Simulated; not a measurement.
# Timings for C4H5BrO2: HF and r²SCAN

C4H5BrO2 (SMILES C=C(Br)COC=O) has 12 atoms, and is taken here as neutral and with spin multiplicity 1. A run at the r²SCAN-D4/def2-SVP level (141 basis functions) finished in 1.6 s, on 4 threads of an Arm Neoverse V2. Every run below took under ten seconds.

Neighbour distances: C–Br 1.91 Å, C–O 1.19 to 1.42 Å, C–C 1.32 to 1.50 Å, C–H 1.08 to 1.10 Å. Single points, run with an electronic-structure code. Each run used 4 threads of an Arm Neoverse V2.
- r²SCAN-D4 (def2-SVP, 141 functions; no search from other starts): 1.6 s; energy −2879.30029 hartree
- HF (STO-3G, 53 functions): 0.18 s; energy −2844.82230 hartree

No cost ratio is given, since the runs differ in settings.

The r²SCAN-D4/def2-SVP run was launched with `dft run input.yaml --threads 4 --pin off --max-ram 7830MiB --events-out events.jsonl --progress --plain --runs-dir runs`.

Times are wall-clock times, each measured once on a shared host, where other jobs can slow it. The times of the program are those of a development build of December 2026. Unless noted, its times include a search for a lower state from other starts. Results belong to these settings; their convergence is not shown here.
